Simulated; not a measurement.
# CrF6: results and run times by method

CrF6 has 7 atoms, and is taken here with a charge of −3 and with spin multiplicity 2. A run at the MP2/def2-TZVPD level (288 basis functions) needed 70 s, on 4 threads of an Intel Xeon at 2.7 GHz, building on an earlier run. Every run below took under five minutes.

Neighbour distances: Cr–F 2.00 Å. Single points, computed with an electronic-structure code. Settings: unrestricted; no search from other starts; started from an earlier run. Each one ran with 4 threads of an Intel Xeon at 2.7 GHz.

| Method | Basis | Energy (hartree) | Correlation energy (hartree) | Wall time | Notes |
| --- | --- | --- | --- | --- | --- |
| PBE-D4 | def2-TZVPD (288 functions) | −1643.01324 | – | 97 s |  |
| B97M-V | def2-TZVPD (288 functions) | −1643.29892 | – | 96 s |  |
| HF | STO-3G (48 functions) | −1619.62613 | – | 3.3 s |  |
| PBE0-D4 | def2-TZVPD (288 functions) | −1642.98012 | – | 57 s |  |
| r²SCANh-D4 | def2-TZVPD (288 functions) | −1643.46145 | – | 62 s |  |
| ωB97M-V | def2-TZVPD (288 functions) | −1643.56383 | – | 1.8 min |  |
| MP2 | def2-TZVPD (288 functions) | −1642.05891 | −1.96838 | 70 s | 11 frozen orbitals |

No ratio to PBE-D4/def2-TZVPD is drawn for the higher levels, because of a start from an earlier run. The highest filled level lies above zero in at least one run, where the extra charge is then held only by the finite basis. ⟨S²⟩ of the unrestricted determinant reaches 1.76, against 0.75 for a pure spin state.

The MP2/def2-TZVPD run was launched with `dft run in.yaml --threads 4 --pin off --events-out ev --progress --plain --max-ram 8704MiB`.

Each time is the wall time of a single run on a shared host, where other jobs can slow it. The program was a development build of December 2026, and later builds may differ in speed. The results hold for the settings shown, and need not be converged.
